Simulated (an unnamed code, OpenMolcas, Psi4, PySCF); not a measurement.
How long does CCSD(T) take for AlNH2F2?

AlNH2F2 (SMILES [NH2][Al]([F])[F]) has 6 atoms, and is taken here as neutral and with spin multiplicity 1. A run at the CCSD(T)/def2-TZVPP level (163 basis functions) needed 19 s in the unnamed code, on 4 threads of an Arm Neoverse V1.

Neighbour distances: Al–F 1.64 Å, Al–N 1.75 Å, N–H 1.01 Å. Single points, computed with the unnamed code. Hardware for each run: 4 threads of an Arm Neoverse V1.

Method      Basis                       Energy (hartree)  Correlation energy (hartree)  HOMO–LUMO gap (eV)  Dipole (D)  Wall time  Notes
LDA         def2-TZVPP (163 functions)  −495.62019        –                             5.02                –           0.55 s
BLYP-D4     def2-TZVPP (163 functions)  −498.37947        –                             4.92                –           0.90 s
B97M-V      def2-TZVPP (163 functions)  −498.25433        –                             5.55                –           3.0 s
r²SCAN-D4   def2-TZVPP (163 functions)  −498.26048        –                             5.89                2.53        2.2 s      also forces
HSE06-D4    def2-TZVPP (163 functions)  −498.01035        –                             6.59                –           1.2 s
PBE0-D4     def2-TZVPP (163 functions)  −498.02738        –                             7.37                –           1.1 s
r²SCANh-D4  def2-TZVPP (163 functions)  −498.24445        –                             6.70                –           2.2 s
PBE-QIDH    def2-TZVPP (163 functions)  −497.91319        –                             –                   –           2.1 s      8 frozen orbitals
MP2         def2-QZVPP (301 functions)  −497.62413        −0.86225                      –                   –           7.5 s      8 frozen orbitals
RPA@PBE     def2-TZVPP (163 functions)  −497.89261        −1.19771                      –                   –           1.9 s      8 frozen orbitals
CCSD(T)     def2-TZVPP (163 functions)  −497.56395        −0.82277                      –                   –           19 s       8 frozen orbitals

At the same numerical settings on the same kind of machine, PBE-QIDH/def2-TZVPP took about 0.70 times as long as B97M-V/def2-TZVPP, RPA@PBE/def2-TZVPP about 0.64 times and CCSD(T)/def2-TZVPP about 6.3 times. A ratio under one can come from fewer iterations or a quieter host. No ratio to B97M-V/def2-TZVPP is drawn for MP2/def2-QZVPP, since the runs differ in settings.

Neighbour distances: Al–F 1.64 Å, Al–N 1.75 Å, N–H 1.01 Å. Single points, run with PySCF 2.14.0. Settings: def2-TZVPP (163 functions). Hardware for each run: 1 thread of an Arm Neoverse V2.

Method     Energy (hartree)  Correlation energy (hartree)  HOMO–LUMO gap (eV)  Dipole (D)  Notes
PBE-D4     −498.00289        –                             5.05                2.52
r²SCAN-D4  −498.26048        –                             5.88                2.52
ωB97M-V    −498.31567        –                             11.35               2.50
B2PLYP     −498.14153        –                             –                   –           8 frozen orbitals
MP2        −497.53216        −0.79099                      –                   –           8 frozen orbitals

No ratio to PBE-D4 is drawn for the higher levels, since the runs differ in settings.

Another geometry was used too. Neighbour distances: Al–F 1.64 Å, Al–N 1.76 Å, N–H 1.01 Å. Single points, computed with OpenMolcas 26.06. Hardware for each run: 1 thread of an Arm Neoverse V2.

Method   Basis                        Energy (hartree)  Correlation energy (hartree)  HOMO–LUMO gap (eV)  Dipole (D)  Notes
PBE      aug-cc-pVDZ (114 functions)  −497.89430        –                             4.83                2.71        also forces
B3LYP    6-31G* (68 functions)        −498.25167        –                             6.62                2.73        Cartesian functions; also forces
B2PLYP   pcseg-1 (70 functions)       −497.87492        –                             –                   –           8 frozen orbitals
MP2      pcseg-1 (70 functions)       −497.11553        −0.60250                      –                   –           8 frozen orbitals
CCSD(T)  6-31G* (64 functions)        −497.16630        −0.58377                      –                   –           8 frozen orbitals

Neighbour distances: Al–F 1.64 Å, Al–N 1.75 Å, N–H 1.01 Å. Single points, run with Psi4 1.11. Settings: density fitting. Hardware for each run: 2 threads of an AMD EPYC 7R43 (Zen 3).

Method     Basis                       Energy (hartree)  Correlation energy (hartree)  HOMO–LUMO gap (eV)  Dipole (D)  Notes
PBE-D4     def2-TZVPP (163 functions)  −498.00295        –                             5.05                2.54
r²SCAN-D4  def2-TZVPP (163 functions)  −498.26053        –                             5.89                2.54
B3LYP-D4   def2-TZVPP (163 functions)  −498.42797        –                             6.77                2.56
MP2        def2-QZVPP (301 functions)  −497.62379        −0.86202                      –                   –           8 frozen orbitals; density fitting for correlation
CCSD(T)    def2-TZVPP (163 functions)  −497.56443        −0.82334                      –                   –           8 frozen orbitals; density fitting for correlation

No ratio to PBE-D4/def2-TZVPP is drawn for the higher levels, since the runs differ in settings.

The CCSD(T)/def2-TZVPP (unnamed code) run was launched with:
    dft run in.yaml --threads 4 --pin off --events-out ev --progress --plain --max-ram 10444MiB

Times are wall-clock times, each measured once on a shared host, where other jobs can slow it. The times of the unnamed code are those of a development build of December 2026. Unless noted, its times include a search for a lower state from other starts. Results belong to these settings; their convergence is not shown here.
